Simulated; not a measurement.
# What PBE and CCSD(T) cost for CH5Cl2NSi

CH5Cl2NSi has 10 atoms, and is taken here as neutral and with spin multiplicity 1. A run at the CCSD(T)/def2-TZVPP level (258 basis functions) finished in 99 s, on 8 threads of an Arm Neoverse V1.

Neighbour distances include: Si–Cl 2.05 Å, Si–N 1.60 Å, Si–C 2.12 Å, Si–H 1.71 Å. The geometry comes from a search for a transition state. Single points, computed with an electronic-structure code. Hardware for each run: 8 threads of an Arm Neoverse V1.

| Method | Basis | Energy (hartree) | Correlation energy (hartree) | HOMO–LUMO gap (eV) | Wall time | Notes |
| --- | --- | --- | --- | --- | --- | --- |
| LDA | def2-TZVPP (258 functions) | −1300.92366 | – | – | 0.95 s |  |
| PBE-D4 | def2-TZVPP (258 functions) | −1305.24156 | – | – | 1.5 s |  |
| B97M-V | def2-TZVPP (258 functions) | −1305.55550 | – | – | 6.5 s |  |
| r²SCAN-D4 | def2-TZVPP (258 functions) | −1305.74088 | – | – | 3.2 s |  |
| HF | STO-3G (42 functions) | −1288.70497 | – | – | 0.15 s |  |
| B3LYP-D4 | def2-TZVPP (258 functions) | −1305.93905 | – | – | 2.1 s |  |
| PBE0-D4 | def2-TZVPP (258 functions) | −1305.34665 | – | 6.81 | 2.4 s |  |
| ωB97M-V | def2-TZVPP (258 functions) | −1305.76445 | – | – | 6.0 s |  |
| PBE-QIDH | def2-TZVPP (258 functions) | −1305.07336 | – | – | 3.9 s | 17 frozen orbitals |
| MP2 | def2-QZVPP (474 functions) | −1304.27895 | −0.99462 | – | 14 s | 17 frozen orbitals |
| RPA@PBE | def2-TZVPP (258 functions) | −1304.67547 | −1.49457 | – | 3.6 s | 17 frozen orbitals |
| CCSD(T) | def2-TZVPP (258 functions) | −1304.25275 | −1.00823 | – | 99 s | 17 frozen orbitals |

At the same numerical settings on the same kind of machine, PBE-QIDH/def2-TZVPP took about 2.6 times as long as PBE-D4/def2-TZVPP, RPA@PBE/def2-TZVPP about 2.4 times and CCSD(T)/def2-TZVPP about 66 times. No ratio to PBE-D4/def2-TZVPP is drawn for MP2/def2-QZVPP, since the runs differ in settings.

The CCSD(T)/def2-TZVPP run was launched with `dft run in.yaml --threads 8 --pin off --events-out ev --progress --plain --max-ram 19148MiB`.

Each time is the wall time of a single run on a shared host, where other jobs can slow it. The times of the program are those of a development build of December 2026. Unless noted, its times include a search for a lower state from other starts. Results belong to these settings; their convergence is not shown here.
